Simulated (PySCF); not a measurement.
# Timings for CLaO3: revPBE and CAM-B3LYP

CLaO3 has 5 atoms, and is taken here as neutral and with spin multiplicity 1. A run at the CAM-B3LYP level (87 basis functions) needed 5.0 s in PySCF, on 2 threads of an Arm Neoverse V1, building on an earlier run. Every run below took under ten seconds.

Neighbour distances: La–O 2.28 Å, La–C 2.76 Å, C–O 1.20 to 1.35 Å. Single points with forces, run with PySCF 2.14.0. Settings: La lcecp-0-SVP with ECP47, O def2-SVP, C def2-SVP (87 functions); density fitting; one f electron in the core, outside the multiplicity; started from an earlier run. Hardware for each run: 2 threads of an Arm Neoverse V1.
- revPBE: 4.6 s; energy −289.72075 hartree, HOMO–LUMO gap 1.56 eV, dipole 12.33 D
- CAM-B3LYP: 5.0 s; energy −289.63262 hartree, HOMO–LUMO gap 5.39 eV, dipole 13.88 D

No cost ratio is given, because of a start from an earlier run.

The CAM-B3LYP run was launched with `OMP_NUM_THREADS=2 python run.py`.

Each time is the wall time of a single run on a shared host, where other jobs can slow it. The results hold for the settings shown, and need not be converged.
